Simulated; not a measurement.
# GeSi2F at 2 levels of theory: results, times and hardware

GeSi2F (SMILES [F][Ge]=[Si]=[Si]) has 4 atoms, and is taken here as neutral and with spin multiplicity 2. A run at the r²SCAN-D4/def2-SVP level (82 basis functions) took 5.4 s, on 1 thread of an Intel Xeon at 2.7 GHz. Every run below took under ten seconds.

Neighbour distances: Ge–Si 2.35 Å, Ge–F 1.90 Å, Si–Si 2.18 Å. Single points, run with an electronic-structure code. Settings: unrestricted. Each run used 1 thread of an Intel Xeon at 2.7 GHz.

| Method | Basis | Energy (hartree) | Wall time | Notes |
| --- | --- | --- | --- | --- |
| r²SCAN-D4 | def2-SVP (82 functions) | −2755.13036 | 5.4 s | no search from other starts |
| HF | STO-3G (41 functions) | −2720.80617 | 8.1 s |  |

No cost ratio is given, since the runs differ in settings. ⟨S²⟩ of the unrestricted determinant reaches 1.78, against 0.75 for a pure spin state.

The r²SCAN-D4/def2-SVP run was launched with `dft run input.yaml --threads 1 --pin off --max-ram 2610MiB --events-out events.jsonl --progress --plain --runs-dir runs`.

Each time is the wall time of a single run on a shared host, where other jobs can slow it. The program was a development build of December 2026, and later builds may differ in speed. Unless noted, its times include a search for a lower state from other starts. Results belong to these settings; their convergence is not shown here.
